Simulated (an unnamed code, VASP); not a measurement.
# MgZn3O4: PBEsol and HSE06

The system is a periodic cell of composition MgZn3O4. A run at the HSE06 level (64 atoms, 1×1×1 shifted k mesh) finished in 4.8 min in the unnamed code, on 7 threads of an Arm Neoverse V2.

Cell: 64 atoms, space group Pm, edges of 8.507 Å, angles of 90°, 9.62 Å³ per atom. Single point with forces, populations and analysis of states, computed with the unnamed code. Settings: plane waves to 420 eV with PAW; a 1×1×1 shifted k mesh; no spin polarisation; symmetry off. HSE06 took 4.8 min on 7 threads of an Arm Neoverse V2. Result: gap 4.57 eV, largest force 0.082 eV/Å.

The cell is the same as above. Single point with forces and stress, computed with VASP 6.6.1. Settings: plane waves to 520 eV with PAW (Mg, O, Zn); a 1×1×1 shifted k mesh; no spin polarisation; symmetry off. PBEsol result: gap 2.70 eV, pressure 0.7 GPa, largest force 0.075 eV/Å.

The HSE06 run was launched with `dft run in.yaml --threads 7 --pin off --max-ram 13300MiB --runs-dir r --events-out ev --progress --plain`.

Times are wall-clock times, each measured once on a host shared with other jobs, which makes it rough. The times of the unnamed code are those of a development build of December 2026. Gaps are read on the k mesh, which can miss the band edges. The 1×1×1 mesh is coarse, and a denser one would cost more. Results belong to these settings; their convergence is not shown here.
